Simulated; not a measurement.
# What BLYP and PBE0 cost for BNH5OCl

BNH5OCl has 9 atoms, and is taken here as neutral and with spin multiplicity 1. A geometry optimisation at the PBE0-D4/def2-SVP level (85 basis functions) finished in 46 s, on 2 threads of an Arm Neoverse V2.

Neighbour distances at the start include: B–Cl 1.84 Å, B–O 1.34 Å, O–H 0.96 Å, N–H 1.02 to 1.04 Å. No bond of normal length joins BH2OCl and NH3, which come within 2.57 Å. Geometry optimisation, run with an electronic-structure code. Settings: def2-SVP (85 functions). PBE0-D4 took 46 s on 2 threads of an Arm Neoverse V2. Result: energy −617.55610 hartree, dipole 4.95 D.

Neighbour distances at the start include: B–Cl 1.79 Å, B–O 1.37 Å, O–H 0.98 Å, N–H 1.03 to 1.04 Å. No bond of normal length joins BH2OCl and NH3, which come within 1.87 Å. Geometry optimisation, computed with an electronic-structure code. Settings: 6-31G* (74 functions). BLYP took 31 s on 1 thread of an Arm Neoverse V1. Result: energy −618.02746 hartree, dipole 2.83 D.

The PBE0-D4/def2-SVP run was launched with `dft run input.yaml --threads 2 --pin off --max-ram 3072MiB --backend cpu --events-out ev --progress --plain --runs-dir out`.

Times are wall-clock times, each measured once on a shared host, where other jobs can slow it. The times of the program are those of a development build of December 2026. Unless noted, its times include a search for a lower state from other starts. Results belong to these settings; their convergence is not shown here.
